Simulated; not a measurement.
# The cost of calculations on C2H2NS

C2H2NS has 6 atoms, and is taken here with a charge of +1 and with spin multiplicity 1. A run at the CCSD(T)/def2-TZVPP level (163 basis functions) finished in 31 s, on 2 threads of an Arm Neoverse V1. Every run below took under a minute.

Neighbour distances: C–S 1.66 to 1.74 Å, C–N 1.28 Å, C–C 1.44 Å, N–H 1.01 to 1.02 Å. Single points, computed with an electronic-structure code. Settings: def2-TZVPP (163 functions). Hardware for each run: 2 threads of an Arm Neoverse V1.

| Method | Energy (hartree) | Correlation energy (hartree) | HOMO–LUMO gap (eV) | Wall time | Notes |
| --- | --- | --- | --- | --- | --- |
| PBE-D4 | −529.69254 | – | – | 1.6 s |  |
| r²SCAN-D4 | −529.91102 | – | – | 4.2 s |  |
| B3LYP-D4 | −530.03242 | – | – | 2.6 s |  |
| PBE0-D4 | −529.71998 | – | 4.13 | 3.5 s |  |
| ωB97M-V | −529.94730 | – | – | 8.5 s |  |
| CCSD(T) | −529.26302 | −0.70986 | – | 31 s | 8 frozen orbitals |

With matching settings and hardware, r²SCAN-D4 took about 2.6 times as long as PBE-D4, ωB97M-V about 5.3 times and CCSD(T) about 19 times.

The CCSD(T) run was launched with `dft run in.yaml --threads 2 --pin off --events-out ev --progress --plain --max-ram 4352MiB`.

Times are wall-clock times, each measured once on a shared host, where other jobs can slow it. The program was a development build of December 2026, and later builds may differ in speed. Unless noted, its times include a search for a lower state from other starts. Results belong to these settings; their convergence is not shown here.
